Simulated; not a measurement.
# C2H8O2Zr: results and run times by method

C2H8O2Zr has 13 atoms, and is taken here as neutral and with spin multiplicity 3, which need not be its ground state. A run at the r²SCAN-D4/def2-SVP level (127 basis functions) needed 6.9 s, on 2 threads of an Arm Neoverse V1. Every run below took under ten seconds.

Neighbour distances include: Zr–O 1.91 Å, Zr–C 2.36 Å, Zr–H 2.56 to 2.57 Å, O–H 0.97 Å. Single points, run with an electronic-structure code. Settings: unrestricted. Each run used 2 threads of an Arm Neoverse V1.

| Method | Basis | Energy (hartree) | Wall time | Notes |
| --- | --- | --- | --- | --- |
| r²SCAN-D4 | def2-SVP (127 functions) | −278.23271 | 6.9 s | no search from other starts; core potential |
| HF | STO-3G (55 functions) | −3730.38278 | 1.8 s |  |

No cost ratio is given, since the runs differ in settings.

The r²SCAN-D4/def2-SVP run was launched with `dft run input.yaml --threads 2 --pin off --max-ram 6090MiB --events-out events.jsonl --progress --plain --runs-dir runs`.

Times are wall-clock times, each measured once on a shared host, where other jobs can slow it. The times of the program are those of a development build of December 2026. Unless noted, its times include a search for a lower state from other starts. The results hold for the settings shown, and need not be converged.
